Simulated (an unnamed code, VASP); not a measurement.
# Sn6Se6: results and run times by method

The system is a slab of composition Sn6Se6. A relaxation of the atoms at the r²SCAN level (12 atoms, 7×6×1 k mesh) needed 12 min in the unnamed code, on 2 threads of an Intel Xeon Platinum 8259CL (Cascade Lake).

Starting cell: 12 atoms, edges of 4.172, 4.380 and 29.527 Å, angles of 90°. Relaxation of the atoms, computed with VASP 6.6.1. Settings: plane waves to 520 eV with PAW (Se, Sn_d); a 7×6×1 k mesh; no spin polarisation; PBE-D3(BJ). Result: gap 0.91 eV.

Another structure of this composition, at the start: 12 atoms, edges of 4.126, 4.693 and 29.714 Å, angles of 90°. Relaxation of the atoms, run with the unnamed code. Further output: fields on a grid. Settings: plane waves to 500 eV with PAW; a 7×6×1 k mesh; no spin polarisation. r²SCAN took 12 min on 2 threads of an Intel Xeon Platinum 8259CL (Cascade Lake). Result: gap 1.42 eV.

The r²SCAN run was launched with `dft run input.yaml --threads 2 --pin off --max-ram 5120MiB --backend cpu --events-out ev --progress --plain --runs-dir out`.

Times are wall-clock times, each measured once on a host shared with other jobs, which makes it rough. The unnamed code was a development build of December 2026, and later builds may differ in speed. Gaps lie between the cell's highest filled and lowest empty level on the k mesh. Results belong to these settings; their convergence is not shown here.
